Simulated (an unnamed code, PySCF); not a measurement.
# The cost of calculations on C2H9BSSi

C2H9BSSi (SMILES BC[SiH2]SC) has 14 atoms, and is taken here as neutral and with spin multiplicity 1. A TDDFT calculation at the PBE0/def2-SVPD level (183 basis functions) needed 32 s in PySCF, on 1 thread of an Arm Neoverse N1.

Neighbour distances include: Si–S 2.14 Å, C–S 1.82 Å, Si–C 1.90 Å, B–C 1.55 Å. TDDFT calculation with polarisability, computed with PySCF 2.14.0 (with in-house routines). Settings: def2-SVPD (183 functions); density fitting. PBE0 (6 singlets and 2 triplets) took 32 s on 1 thread of an Arm Neoverse N1. Result: lowest singlet excitation 4.48 eV, HOMO–LUMO gap 5.47 eV.

Neighbour distances at the start include: Si–S 2.23 Å, C–S 1.80 Å, Si–C 1.84 Å, B–C 1.53 Å. Geometry optimisation, run with the unnamed code. Settings: def2-SVP (123 functions); PBE-D4. Result: energy −793.39960 hartree, dipole 3.08 D.

Each time is the wall time of a single run on a host shared with other jobs, which makes it rough. The results hold for the settings shown, and need not be converged.
